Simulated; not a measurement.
# What HF and r²SCAN cost for C3H8OZn

C3H8OZn (SMILES CC(C)=[O+][ZnH2-]) has 13 atoms, and is taken here as neutral and with spin multiplicity 1. A run at the r²SCAN-D4/def2-SVP level (127 basis functions) needed 2.4 s, on 2 threads of an Arm Neoverse V1.

Neighbour distances include: Zn–O 2.09 Å, C–O 1.21 Å, C–C 1.50 Å, Zn–H 1.49 to 1.51 Å. Single points, computed with an electronic-structure code. Hardware for each run: 2 threads of an Arm Neoverse V1.
- r²SCAN-D4 (def2-SVP, 127 functions; no search from other starts): 2.4 s; energy −1973.19140 hartree
- HF (STO-3G, 46 functions): 2.5 s; energy −1947.84963 hartree

No ratio is drawn from the two times, since the runs differ in settings.

The r²SCAN-D4/def2-SVP run was launched with `dft run input.yaml --threads 2 --pin off --max-ram 4350MiB --events-out events.jsonl --progress --plain --runs-dir runs`.

Times are wall-clock times, each measured once on a host shared with other jobs, which makes it rough. The program was a development build of December 2026, and later builds may differ in speed. Unless noted, its times include a search for a lower state from other starts. Results belong to these settings; their convergence is not shown here.
